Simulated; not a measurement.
C16H8ClCoN8: results and run times by method

C16H8ClCoN8 has 34 atoms, and is taken here as neutral and with spin multiplicity 3, which need not be its ground state. A run at the RPA@PBE/def2-SVP level (425 basis functions) needed 21 s, on one NVIDIA H100 GPU and 2 threads of an AMD EPYC 7R13 (Zen 3), building on an earlier run. Every run below took under a minute.

Neighbour distances include: Co–Cl 2.27 Å, Co–N 1.92 Å, C–N 1.33 to 1.38 Å, C–C 1.36 to 1.46 Å. Single points, run with an electronic-structure code. Settings: unrestricted; no search from other starts. Hardware for each run: one NVIDIA H100 GPU and 2 threads of an AMD EPYC 7R13 (Zen 3).

Method      Basis                      Energy (hartree)  Correlation energy (hartree)  Wall time  Notes
LDA         def2-TZVP (874 functions)  −2883.07747       –                             21 s       density fitting; started from an earlier run
PBE-D4      def2-TZVP (874 functions)  −2894.47505       –                             20 s       density fitting; started from an earlier run
r²SCAN-D4   def2-TZVP (874 functions)  −2895.47568       –                             28 s       density fitting; started from an earlier run
HF          STO-3G (155 functions)     −2854.21577       –                             20 s
B3LYP-D4    def2-TZVP (874 functions)  −2896.15882       –                             49 s       density fitting; started from an earlier run
PBE0-D4     def2-TZVP (874 functions)  −2894.48259       –                             26 s       density fitting; started from an earlier run
r²SCANh-D4  def2-TZVP (874 functions)  −2895.37370       –                             35 s       density fitting; started from an earlier run
MP2         def2-SVP (425 functions)   −2889.62022       −3.67103                      26 s       34 frozen orbitals; started from an earlier run
RPA@PBE     def2-SVP (425 functions)   −2891.43354       −5.89998                      21 s       34 frozen orbitals; started from an earlier run

No ratio to PBE-D4/def2-TZVP is drawn for the higher levels, because of different settings or a start from an earlier run. ⟨S²⟩ of the unrestricted determinant reaches 5.59, against 2.00 for a pure spin state.

The RPA@PBE/def2-SVP run was launched with:
    dft run in.yaml --threads 2 --pin off --events-out ev --progress --plain --max-ram 32768MiB --backend cuda --devices 0, --max-vram 18GiB

Each time is the wall time of a single run on a host shared with other jobs, which makes it rough. Other jobs may have used the GPU too. The times of the program are those of a development build of December 2026. The results hold for the settings shown, and need not be converged.
